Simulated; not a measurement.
# The cost of calculations on PHTeS

PHTeS (SMILES P#S[TeH]) has 4 atoms, and is taken here as neutral and with spin multiplicity 1. A run at the r²SCAN-D4/def2-SVP level (67 basis functions) finished in 1.1 s, on 2 threads of an Arm Neoverse V1. Every run below took under ten seconds.

Neighbour distances: Te–S 2.53 Å, P–S 1.94 Å, Te–H 1.64 Å. Single points, run with an electronic-structure code. Each one ran with 2 threads of an Arm Neoverse V1.

| Method | Basis | Energy (hartree) | Wall time | Notes |
| --- | --- | --- | --- | --- |
| r²SCAN-D4 | def2-SVP (67 functions) | −1007.95010 | 1.1 s | no search from other starts; core potential |
| HF | STO-3G (46 functions) | −7277.72948 | 0.34 s |  |

No cost ratio is given, since the runs differ in settings.

The r²SCAN-D4/def2-SVP run was launched with `dft run input.yaml --threads 2 --pin off --max-ram 4350MiB --events-out events.jsonl --progress --plain --runs-dir runs`.

Times are wall-clock times, each measured once on a shared host, where other jobs can slow it. The times of the program are those of a development build of December 2026. Unless noted, its times include a search for a lower state from other starts. The results hold for the settings shown, and need not be converged.
